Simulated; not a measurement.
The cost of calculations on COSi

COSi has 3 atoms, and is taken here with a charge of +1 and with spin multiplicity 4, which need not be its ground state. A run at the CCSD(T)/def2-QZVPP level (184 basis functions) finished in 57 s, on 4 threads of an Intel Xeon Platinum 8259CL (Cascade Lake). Every run below took under five minutes.

Neighbour distances: Si–C 1.81 Å, C–O 1.15 Å. Single points, computed with an electronic-structure code. Settings: unrestricted.

Method    Basis                       Energy (hartree)  Correlation energy (hartree)  Wall time  Hardware                                              Notes
LDA       cc-pVDZ (46 functions)      −400.30409        –                             0.54 s     1 thread, Arm Neoverse V1
PBE       cc-pVDZ (46 functions)      −402.09191        –                             1.0 s      1 thread, Arm Neoverse V1
r²SCAN    cc-pVDZ (46 functions)      −402.27982        –                             2.6 s      1 thread, Arm Neoverse V1
HF        cc-pVDZ (46 functions)      −401.26632        –                             0.72 s     1 thread, Arm Neoverse V1
B3LYP     cc-pVDZ (46 functions)      −402.36439        –                             1.3 s      1 thread, Arm Neoverse V1
PBE0      cc-pVDZ (46 functions)      −402.10812        –                             1.3 s      1 thread, Arm Neoverse V1
ωB97M-V   cc-pVDZ (46 functions)      −402.30160        –                             5.5 s      1 thread, Arm Neoverse V1
PBE-QIDH  cc-pVDZ (46 functions)      −401.97171        –                             3.9 s      1 thread, Arm Neoverse V1                             7 frozen orbitals
RPA@PBE   cc-pVDZ (46 functions)      −401.76291        −0.53625                      1.5 s      1 thread, Arm Neoverse V1                             7 frozen orbitals
CCSD(T)   cc-pVDZ (46 functions)      −401.62403        −0.35771                      3.9 s      1 thread, Arm Neoverse V1                             7 frozen orbitals
CCSD(T)   def2-TZVPP (104 functions)  −401.74214        −0.43304                      20 s       1 × NVIDIA H100 + 2 threads, AMD EPYC 7R13 (Zen 3)    7 frozen orbitals
CCSD(T)   def2-QZVPP (184 functions)  −401.78196        −0.45979                      57 s       4 threads, Intel Xeon Platinum 8259CL (Cascade Lake)  7 frozen orbitals
CCSDT(Q)  cc-pVDZ (46 functions)      −401.62723        −0.36091                      37 s       1 thread, Arm Neoverse V1                             7 frozen orbitals
CCSDTQ    STO-3G (19 functions)       −396.69128        −0.17108                      88 s       1 thread, Arm Neoverse V1                             7 frozen orbitals

No ratio to PBE/cc-pVDZ is drawn for the higher levels, because of different hardware or settings or searches for a lower state. CCSDT(Q)/cc-pVDZ lies 3.20 millihartree below CCSD(T)/cc-pVDZ.

The CCSD(T)/def2-QZVPP run was launched with:
    dft run in.yaml --threads 4 --pin off --events-out ev --progress --plain --max-ram 9574MiB

Times are wall-clock times, each measured once on a shared host, where other jobs can slow it. Other jobs may have used the GPU too. The times of the program are those of a development build of December 2026. Unless noted, its times include a search for a lower state from other starts. Results belong to these settings; their convergence is not shown here.
